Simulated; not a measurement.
# C7H21GeNSi: results and run times by method

C7H21GeNSi has 31 atoms, and is taken here with a charge of −1 and with spin multiplicity 2. A run at the RPA@HSE06/def2-SVP level (267 basis functions) finished in 2.6 min, on 11 threads of an AMD EPYC 7R13 (Zen 3). Every run below took under five minutes.

Neighbour distances include: Ge–N 1.86 Å, Si–N 1.74 Å, Si–C 1.88 Å, C–N 1.48 Å. Single points, run with an electronic-structure code. Settings: restricted open-shell.
- wPBEh (def2-TZVPD, 582 functions; no search from other starts): 11 s on one NVIDIA H100 GPU and 11 threads of an AMD EPYC 7R13 (Zen 3); energy −2700.03665 hartree
- RPA@HSE06 (def2-SVP, 267 functions; 22 frozen orbitals): 2.6 min on 11 threads of an AMD EPYC 7R13 (Zen 3); energy −2697.70925 hartree, correlation energy −2.40332 hartree

No cost ratio is given, since the runs differ in hardware and settings.

The RPA@HSE06/def2-SVP run was launched with `dft run in.yaml --threads 11 --pin off --events-out ev --progress --plain --max-ram 174080MiB --backend cpu`.

Times are wall-clock times, each measured once on a shared host, where other jobs can slow it. The times of the program are those of a development build of December 2026. Unless noted, its times include a search for a lower state from other starts. Results belong to these settings; their convergence is not shown here.
